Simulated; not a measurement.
# The cost of calculations on C2H9FSeSi2

C2H9FSeSi2 (SMILES CC[SiH](F)[Se][SiH3]) has 15 atoms, and is taken here as neutral and with spin multiplicity 1. A run at the CCSD(T)/def2-SVP level (155 basis functions) needed 36 s, on 4 threads of an Arm Neoverse V1. Every run below took under a minute.

Neighbour distances include: Si–Se 2.27 to 2.29 Å, Si–F 1.63 Å, Si–C 1.87 Å, C–C 1.53 Å. Single points, run with an electronic-structure code. Hardware for each run: 4 threads of an Arm Neoverse V1.

| Method | Basis | Energy (hartree) | Correlation energy (hartree) | Wall time | Notes |
| --- | --- | --- | --- | --- | --- |
| MP2 | def2-TZVPP (351 functions) | −3159.47860 | −1.12599 | 11 s | 22 frozen orbitals |
| CCSD(T) | def2-SVP (155 functions) | −3158.62596 | −0.99810 | 36 s | 22 frozen orbitals |

No cost ratio is given, since the runs differ in settings.

Another geometry was used too. Neighbour distances include: Si–Se 2.28 to 2.29 Å, Si–F 1.62 Å, Si–C 1.90 Å, C–C 1.52 Å. Single point, computed with an electronic-structure code. Settings: def2-SVP (155 functions); no search from other starts. r²SCAN-D4 took 2.3 s on 4 threads of an Arm Neoverse V1. Result: energy −3161.36215 hartree.

The CCSD(T)/def2-SVP run was launched with `dft run input.yaml --threads 4 --pin off --max-ram 7830MiB --events-out events.jsonl --progress --plain --runs-dir runs`.

Each time is the wall time of a single run on a shared host, where other jobs can slow it. The program was a development build of December 2026, and later builds may differ in speed. Unless noted, its times include a search for a lower state from other starts. Results belong to these settings; their convergence is not shown here.
